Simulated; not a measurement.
# Timings for ClF5: PBE, r²SCAN and more

The system is a crystal of composition ClF5. A relaxation of cell and atoms at the r²SCAN level (12 atoms, 6×6×4 k mesh) finished in 13 min, on 1 thread of an Arm Neoverse V2.

Starting cell: 12 atoms, space group Cmc2_1, edges of 4.705, 4.705 and 7.547 Å, angles of 90°, 90° and 98.1°, 13.79 Å³ per atom. Relaxations of cell and atoms, run with an electronic-structure code. Settings: no spin polarisation.
- PBE (plane waves to 420 eV with PAW; 4×4×2 mesh): 2.4 min on 1 thread of an Arm Neoverse V2; relaxed volume 17.50 Å³/atom, gap 3.44 eV
- PBEsol (plane waves to 420 eV with PAW; 4×4×4 mesh): 2.7 min on 4 threads of an Arm Neoverse V2; relaxed volume 18.43 Å³/atom, gap 3.61 eV
- r²SCAN (plane waves to 500 eV with PAW; 6×6×4 mesh): 13 min on 1 thread of an Arm Neoverse V2; relaxed volume 14.53 Å³/atom, gap 4.07 eV

No ratio to PBE is drawn for r²SCAN, since the runs differ in settings.

The r²SCAN run was launched with `dft run input.yaml --threads 1 --pin off --max-ram 3072MiB --backend cpu --events-out ev --progress --plain --runs-dir out`.

Times are wall-clock times, each measured once on a host shared with other jobs, which makes it rough. The program was a development build of December 2026, and later builds may differ in speed. Gaps are read on the k mesh, which can miss the band edges. The results hold for the settings shown, and need not be converged.
